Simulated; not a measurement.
# What PBE and HSE06 cost for Hf32HO63

The system is a supercell of composition Hf32HO63 with a charge of −1 per cell. A run at the HSE06 level (96 atoms, 1×1×1 shifted k mesh) finished in 52 s, on one NVIDIA GB200 GPU and 8 threads of an Arm Neoverse V2. Every run below took under a minute.

Cell: 96 atoms, edges of 10.323, 10.425 and 10.705 Å, angles of 90°, 99.7° and 90°, 11.83 Å³ per atom. Single points with forces, computed with an electronic-structure code. Settings: a 1×1×1 k mesh; spin-polarised; total moment held. Each run used one NVIDIA H100 GPU and 5 threads of an AMD EPYC 7R13 (Zen 3).
- PBE (plane waves to 420 eV with PAW (an earlier set); started from an earlier run): 15 s; gap 0.07 eV, largest force 0.013 eV/Å, net moment 2.00 μB
- r²SCAN (plane waves to 500 eV with PAW (an earlier set)): 20 s; gap 0.09 eV, largest force 0.187 eV/Å, net moment 2.00 μB

No cost ratio is given, since the runs differ in settings.

Another structure of this composition: 96 atoms, edges of 10.192, 10.353 and 10.541 Å, angles of 90°, 99.6° and 90°, 11.42 Å³ per atom. Single point with forces, populations and analysis of states, run with an electronic-structure code. Settings: plane waves to 420 eV with PAW; a 1×1×1 shifted k mesh; no spin polarisation; symmetry off. HSE06 took 52 s on one NVIDIA GB200 GPU and 8 threads of an Arm Neoverse V2. Result: gap 1.08 eV, largest force 0.436 eV/Å.

The HSE06 run was launched with `dft run in.yaml --threads 8 --pin off --max-ram 118750MiB --runs-dir r --events-out ev --progress --plain --backend cuda --devices 0, --max-vram 170GiB`.

Each time is the wall time of a single run on a host shared with other jobs, which makes it rough. Other jobs may have used the GPU too. The times of the program are those of a development build of December 2026. With spin, its times can include a search for a lower state. Gaps lie between the cell's highest filled and lowest empty level on the k mesh. The results hold for the settings shown, and need not be converged.
